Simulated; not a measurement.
# Timings for C4H7FOS: r²SCAN and PBE0

C4H7FOS (SMILES FC1CC(S)CO1) has 14 atoms, and is taken here as neutral and with spin multiplicity 3, which need not be its ground state. A run at the PBE0/def2-SVPD level (209 basis functions) finished in 12 s, on 4 threads of an Arm Neoverse V1. Every run below took under a minute.

Neighbour distances include: C–S 1.84 Å, C–F 1.41 Å, C–O 1.38 to 1.44 Å, C–C 1.53 to 1.54 Å. Single point, run with an electronic-structure code. Settings: def2-SVPD (209 functions); unrestricted. PBE0 took 12 s on 4 threads of an Arm Neoverse V1. Result: energy −728.86400 hartree.

Another geometry was used too. Neighbour distances include: C–S 1.83 Å, C–F 1.39 Å, C–O 1.37 to 1.43 Å, C–C 1.53 to 1.54 Å. Single point, computed with an electronic-structure code. Settings: def2-SVP (137 functions); unrestricted; no search from other starts. r²SCAN-D4 took 4.5 s on 4 threads of an Arm Neoverse V1. Result: energy −729.11944 hartree.

The PBE0/def2-SVPD run was launched with `dft run input.yaml --threads 4 --pin off --max-ram 7830MiB --events-out events.jsonl --progress --plain --runs-dir runs`.

Each time is the wall time of a single run on a shared host, where other jobs can slow it. The times of the program are those of a development build of December 2026. Unless noted, its times include a search for a lower state from other starts. Results belong to these settings; their convergence is not shown here.
